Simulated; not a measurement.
# Timings for C2BeS2: HF and r²SCAN

C2BeS2 has 5 atoms, and is taken here as neutral and with spin multiplicity 1. A run at the r²SCAN-D4/def2-SVP level (73 basis functions) took 3.9 s, on 2 threads of an Arm Neoverse N1.

Neighbour distances: C–S 1.60 to 1.65 Å, Be–S 1.89 Å, C–C 1.23 Å. Single points, run with an electronic-structure code. Each run used 2 threads of an Arm Neoverse N1.

| Method | Basis | Energy (hartree) | Wall time | Notes |
| --- | --- | --- | --- | --- |
| r²SCAN-D4 | def2-SVP (73 functions) | −886.77177 | 3.9 s | no search from other starts |
| HF | STO-3G (33 functions) | −875.37329 | 0.44 s |  |

No ratio is drawn from the two times, since the runs differ in settings.

The r²SCAN-D4/def2-SVP run was launched with `dft run input.yaml --threads 2 --pin off --max-ram 4350MiB --events-out events.jsonl --progress --plain --runs-dir runs`.

Times are wall-clock times, each measured once on a shared host, where other jobs can slow it. The times of the program are those of a development build of December 2026. Unless noted, its times include a search for a lower state from other starts. Results belong to these settings; their convergence is not shown here.
